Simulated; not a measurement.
The cost of calculations on LiCd36Se36

The system is a supercell of composition LiCd36Se36 with a charge of +1 per cell. A run at the HSE06 level (73 atoms, 1×1×1 shifted k mesh) took 64 s, on one NVIDIA H100 GPU and 4 threads of an AMD EPYC 7R13 (Zen 3), building on an earlier run. Every run below took under five minutes.

Cell: 73 atoms, edges of 13.021, 13.021 and 14.156 Å, angles of 90°, 90° and 120°, 28.47 Å³ per atom. Single points with forces, run with an electronic-structure code. Settings: no spin polarisation. Each one ran with one NVIDIA H100 GPU and 4 threads of an AMD EPYC 7R13 (Zen 3).

Method  Basis                         k mesh         Gap (eV)  Largest force (eV/Å)  Wall time  Notes
PBE     PAW (an earlier set), 420 eV  2×2×2 shifted  1.51      0.036                 34 s       started from an earlier run; also populations and analysis of states
r²SCAN  PAW (an earlier set), 500 eV  1×1×1 shifted  2.49      0.048                 11 s
HSE06   PAW (an earlier set), 420 eV  1×1×1 shifted  3.00      0.054                 64 s       started from an earlier run; also populations and analysis of states

No ratio to PBE is drawn for r²SCAN or HSE06, since the runs differ in settings.

Each time is the wall time of a single run on a shared host, where other jobs can slow it. Other jobs may have used the GPU too. The times of the program are those of a development build of December 2026. Gaps lie between the cell's highest filled and lowest empty level on the k mesh. The results hold for the settings shown, and need not be converged.
